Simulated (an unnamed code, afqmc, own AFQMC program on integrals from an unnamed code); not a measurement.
# The cost of calculations on GePH

GePH has 3 atoms, and is taken here as neutral and with spin multiplicity 3, which need not be its ground state. A run at the CCSDT(Q)/cc-pVDZ level (50 basis functions) took 22 s in the unnamed code, on 1 thread of an Arm Neoverse V2.

Neighbour distances: Ge–P 2.32 Å, Ge–H 1.60 Å. Single points, run with the unnamed code.

| Method | Basis | Energy (hartree) | Correlation energy (hartree) | Wall time | Hardware | Notes |
| --- | --- | --- | --- | --- | --- | --- |
| LDA | cc-pVDZ (50 functions) | −2414.39636 | – | 3.4 s | 1 thread, Arm Neoverse V2 | unrestricted |
| PBE | cc-pVDZ (50 functions) | −2418.36319 | – | 6.5 s | 1 thread, Arm Neoverse V2 | unrestricted |
| r²SCAN | cc-pVDZ (50 functions) | −2418.79550 | – | 15 s | 1 thread, Arm Neoverse V2 | unrestricted |
| HF | cc-pVDZ (50 functions) | −2416.60226 | – | 2.8 s | 1 thread, Arm Neoverse V2 | unrestricted |
| B3LYP | cc-pVDZ (50 functions) | −2418.90238 | – | 4.6 s | 1 thread, Arm Neoverse V2 | unrestricted |
| PBE0 | cc-pVDZ (50 functions) | −2418.44455 | – | 3.3 s | 1 thread, Arm Neoverse V2 | unrestricted |
| ωB97M-V | cc-pVDZ (50 functions) | −2418.69592 | – | 14 s | 1 thread, Arm Neoverse V2 | unrestricted |
| B2PLYP | cc-pVDZ (50 functions) | −2418.28501 | – | 3.6 s | 1 thread, Arm Neoverse V2 | 19 frozen orbitals; unrestricted |
| MP2 | cc-pVDZ (50 functions) | −2416.75129 | −0.15548 | 5.5 s | 1 thread, Arm Neoverse V2 | 19 frozen orbitals; restricted open-shell; also forces |
| RPA@PBE | cc-pVDZ (50 functions) | −2416.88161 | −0.31442 | 12 s | 1 thread, Arm Neoverse V2 | 19 frozen orbitals; unrestricted |
| CCSD(T) | cc-pVDZ (50 functions) | −2416.79401 | −0.19820 | 8.5 s | 1 thread, Arm Neoverse V2 | 19 frozen orbitals; restricted open-shell |
| CCSD(T) | def2-TZVPP (104 functions) | −2416.87776 | −0.24614 | 21 s | 1 × NVIDIA H100 + 2 threads, AMD EPYC 7R13 (Zen 3) | 19 frozen orbitals; restricted open-shell |
| CCSDT(Q) | cc-pVDZ (50 functions) | −2416.79581 | −0.20000 | 22 s | 1 thread, Arm Neoverse V2 | 19 frozen orbitals; restricted open-shell |

No ratio to PBE/cc-pVDZ is drawn for the higher levels, because of different hardware or settings or searches for a lower state. ⟨S²⟩ of the unrestricted determinant reaches 2.23, against 2.00 for a pure spin state. CCSDT(Q)/cc-pVDZ lies 1.80 millihartree below CCSD(T)/cc-pVDZ.

Another geometry was used too. Neighbour distances: Ge–P 2.00 Å, Ge–H 1.52 Å. Single point, computed with afqmc (an in-house AFQMC program). Settings: cc-pVDZ (50 functions); unrestricted; 10 correlated electrons; integrals made beforehand. AFQMC/CISD (phaseless, with the CISD trial state; statistical error 0.18 millihartree) result: energy −2416.73337 hartree.

Another geometry was used too. Neighbour distances: Ge–P 2.32 Å, Ge–H 1.58 Å. The geometry need not be a minimum. Single points, run with the unnamed code. Each run used 1 thread of an Arm Neoverse V2.

| Method | Basis | Energy (hartree) | Wall time | Notes |
| --- | --- | --- | --- | --- |
| PBE | cc-pVDZ (50 functions) | −2418.36276 | 6.5 s | unrestricted |
| FIC-NEVPT4(SD)(4,5) | cc-pVDZ (50 functions) | −2416.78898 | 4.0 s | frozen core; restricted open-shell; density fitting |
| full CI | STO-3G (28 functions) | −2389.21227 | 1.3 s | 19 frozen orbitals; restricted open-shell; also forces |

No ratio to PBE/cc-pVDZ is drawn for FIC-NEVPT4(SD)(4,5)/cc-pVDZ or full CI/STO-3G, since the runs differ in settings.

The CCSDT(Q)/cc-pVDZ run was launched with `dft run in.yaml --threads 1 --pin off --events-out ev --progress --plain --max-ram 2393MiB`.

Each time is the wall time of a single run on a shared host, where other jobs can slow it. Other jobs may have used the GPU too. The unnamed code was a development build of December 2026, and later builds may differ in speed. Unless noted, its times include a search for a lower state from other starts. The results hold for the settings shown, and need not be converged.
